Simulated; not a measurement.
# ZnH2S2 at 6 levels of theory: results, times and hardware

ZnH2S2 has 5 atoms, and is taken here as neutral and with spin multiplicity 1. A run at the CCSD(T)/def2-TZVPP level (176 basis functions) took 42 s, on 2 threads of an Arm Neoverse V2. Every run below took under a minute.

Neighbour distances: Zn–S 2.03 to 2.38 Å, S–H 1.35 Å. Single points, run with an electronic-structure code. Settings: def2-TZVPP (176 functions). Each run used 2 threads of an Arm Neoverse V2.
- PBE-D4: 1.8 s; energy −2576.39863 hartree
- r²SCAN-D4: 4.9 s; energy −2576.93529 hartree
- B3LYP-D4: 3.0 s; energy −2577.09479 hartree
- PBE0-D4: 3.1 s; energy −2576.47483 hartree, HOMO–LUMO gap 3.58 eV
- ωB97M-V: 8.5 s; energy −2576.85145 hartree
- CCSD(T) (19 frozen orbitals): 42 s; energy −2574.92631 hartree, correlation energy −0.89024 hartree

On like hardware and at like settings, r²SCAN-D4 took about 2.8 times as long as PBE-D4, ωB97M-V about 4.9 times and CCSD(T) about 24 times.

The CCSD(T) run was launched with `dft run in.yaml --threads 2 --pin off --events-out ev --progress --plain --max-ram 4352MiB`.

Each time is the wall time of a single run on a host shared with other jobs, which makes it rough. The times of the program are those of a development build of December 2026. Unless noted, its times include a search for a lower state from other starts. Results belong to these settings; their convergence is not shown here.
